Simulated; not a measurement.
# What PBE and CCSD(T) cost for C5H10S

C5H10S has 16 atoms, and is taken here with a charge of +1 and with spin multiplicity 2. A run at the CCSD(T)/def2-TZVPP level (337 basis functions) finished in 46 s, on one NVIDIA H100 GPU and 2 threads of an AMD EPYC 7R13 (Zen 3).

Neighbour distances: C–S 1.81 Å, C–C 1.52 to 1.55 Å, S–H 1.34 Å, C–H 1.09 to 1.10 Å. Single points, computed with an electronic-structure code. Settings: unrestricted. Each run used one NVIDIA H100 GPU and 2 threads of an AMD EPYC 7R13 (Zen 3).

| Method | Basis | Energy (hartree) | Correlation energy (hartree) | Wall time | Notes |
| --- | --- | --- | --- | --- | --- |
| PBE-D4 | def2-TZVPP (337 functions) | −594.07646 | – | 15 s |  |
| r²SCAN-D4 | def2-TZVPP (337 functions) | −594.36307 | – | 16 s |  |
| B3LYP-D4 | def2-TZVPP (337 functions) | −594.54943 | – | 15 s |  |
| PBE0-D4 | def2-TZVPP (337 functions) | −594.13950 | – | 14 s |  |
| ωB97M-V | def2-TZVPP (337 functions) | −594.37213 | – | 17 s |  |
| B2PLYP | def2-TZVPP (337 functions) | −594.18729 | – | 17 s | 10 frozen orbitals |
| MP2 | def2-QZVPP (655 functions) | −593.56792 | −1.06205 | 23 s | 10 frozen orbitals |
| CCSD(T) | def2-TZVPP (337 functions) | −593.59578 | −1.10998 | 46 s | 10 frozen orbitals |

No ratio to PBE-D4/def2-TZVPP is drawn for the higher levels, because of different settings or searches for a lower state. A busy host probably lengthened these runs.

The CCSD(T)/def2-TZVPP run was launched with `dft run in.yaml --threads 2 --pin off --events-out ev --progress --plain --max-ram 32768MiB --backend cuda --devices 0, --max-vram 18GiB`.

Times are wall-clock times, each measured once on a shared host, where other jobs can slow it. Other jobs may have used the GPU too. The times of the program are those of a development build of December 2026. Unless noted, its times include a search for a lower state from other starts. The results hold for the settings shown, and need not be converged.
